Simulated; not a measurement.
# SnSiNH7F at 3 levels of theory: results, times and hardware

SnSiNH7F has 11 atoms, and is taken here with a charge of +1 and with spin multiplicity 1. A run at the CCSD(T)/def2-SVP level (107 basis functions) needed 16 s, on 2 threads of an Arm Neoverse V1.

Neighbour distances include: Sn–F 2.36 Å, Sn–N 2.36 Å, Si–F 1.71 Å, Sn–H 1.77 Å. Single points, run with an electronic-structure code. Settings: core potential. Hardware for each run: 2 threads of an Arm Neoverse V1.
- PBE0 (def2-TZVPD, 239 functions; also forces): 11 s; energy −662.22319 hartree, HOMO–LUMO gap 5.03 eV
- MP2 (def2-TZVPP, 252 functions; 11 frozen orbitals): 8.1 s; energy −661.10413 hartree, correlation energy −0.91228 hartree
- CCSD(T) (def2-SVP, 107 functions; 11 frozen orbitals): 16 s; energy −660.51885 hartree, correlation energy −0.63090 hartree

No ratio to PBE0/def2-TZVPD is drawn for MP2/def2-TZVPP or CCSD(T)/def2-SVP, since the runs differ in settings.

The CCSD(T)/def2-SVP run was launched with `dft run input.yaml --threads 2 --pin off --max-ram 4350MiB --events-out events.jsonl --progress --plain --runs-dir runs`.

Times are wall-clock times, each measured once on a shared host, where other jobs can slow it. The times of the program are those of a development build of December 2026. Unless noted, its times include a search for a lower state from other starts. Results belong to these settings; their convergence is not shown here.
